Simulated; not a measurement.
# The cost of calculations on C4H9NSSi

C4H9NSSi (SMILES [SiH3]SC1=CCNC1) has 16 atoms, and is taken here as neutral and with spin multiplicity 1. A run at the r²SCAN-D4/def2-SVP level (151 basis functions) finished in 2.5 s, on 4 threads of an Arm Neoverse V2. Every run below took under ten seconds.

Neighbour distances include: Si–S 2.15 Å, C–S 1.76 Å, C–N 1.46 to 1.47 Å, C–C 1.33 to 1.51 Å. Single points, computed with an electronic-structure code. Hardware for each run: 4 threads of an Arm Neoverse V2.

| Method | Basis | Energy (hartree) | Wall time | Notes |
| --- | --- | --- | --- | --- |
| r²SCAN-D4 | def2-SVP (151 functions) | −899.70494 | 2.5 s | no search from other starts |
| HF | STO-3G (52 functions) | −887.37990 | 0.20 s |  |

No ratio is drawn from the two times, since the runs differ in settings.

The r²SCAN-D4/def2-SVP run was launched with `dft run input.yaml --threads 4 --pin off --max-ram 7830MiB --events-out events.jsonl --progress --plain --runs-dir runs`.

Times are wall-clock times, each measured once on a shared host, where other jobs can slow it. The times of the program are those of a development build of December 2026. Unless noted, its times include a search for a lower state from other starts. The results hold for the settings shown, and need not be converged.
